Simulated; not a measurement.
The cost of calculations on BH2S

BH2S has 4 atoms, and is taken here as neutral and with spin multiplicity 2. A run at the CCSD(T)/def2-QZVPP level (187 basis functions) finished in 19 s, on 4 threads of an Arm Neoverse V1.

Neighbour distances: B–S 1.88 Å, B–H 1.20 Å. Single points, run with an electronic-structure code. Settings: unrestricted.

Method   Basis                       Energy (hartree)  Correlation energy (hartree)  Wall time  Hardware                                            Notes
BLYP     def2-QZVPP (187 functions)  −424.23246        –                             9.5 s      1 thread, Arm Neoverse V1
PBE      def2-QZVPP (187 functions)  −424.02420        –                             8.0 s      1 thread, Arm Neoverse V1
B97M-V   def2-QZVPP (187 functions)  −424.14937        –                             32 s       1 thread, Arm Neoverse V1
r²SCAN   def2-QZVPP (187 functions)  −424.19560        –                             11 s       1 thread, Arm Neoverse V1
HF       def2-QZVPP (187 functions)  −423.40033        –                             10 s       1 thread, Arm Neoverse V1
B3LYP    def2-QZVPP (187 functions)  −424.27010        –                             6.0 s      1 thread, Arm Neoverse V1
PBE0     def2-QZVPP (187 functions)  −424.06207        –                             6.0 s      1 thread, Arm Neoverse V1
ωB97M-V  def2-QZVPP (187 functions)  −424.19673        –                             34 s       1 thread, Arm Neoverse V1
B2PLYP   def2-QZVPP (187 functions)  −424.09208        –                             12 s       1 thread, Arm Neoverse V1                           6 frozen orbitals
CCSD(T)  def2-TZVPP (101 functions)  −423.68254        −0.29441                      10 s       1 × NVIDIA H100 + 2 threads, AMD EPYC 7R13 (Zen 3)  6 frozen orbitals
CCSD(T)  def2-QZVPP (187 functions)  −423.71272        −0.31239                      19 s       4 threads, Arm Neoverse V1                          6 frozen orbitals

No ratio to PBE/def2-QZVPP is drawn for the higher levels, because of different hardware or settings or searches for a lower state.

The CCSD(T)/def2-QZVPP run was launched with:
    dft run in.yaml --threads 4 --pin off --events-out ev --progress --plain --max-ram 9574MiB

Times are wall-clock times, each measured once on a host shared with other jobs, which makes it rough. Other jobs may have used the GPU too. The program was a development build of December 2026, and later builds may differ in speed. Unless noted, its times include a search for a lower state from other starts. Results belong to these settings; their convergence is not shown here.
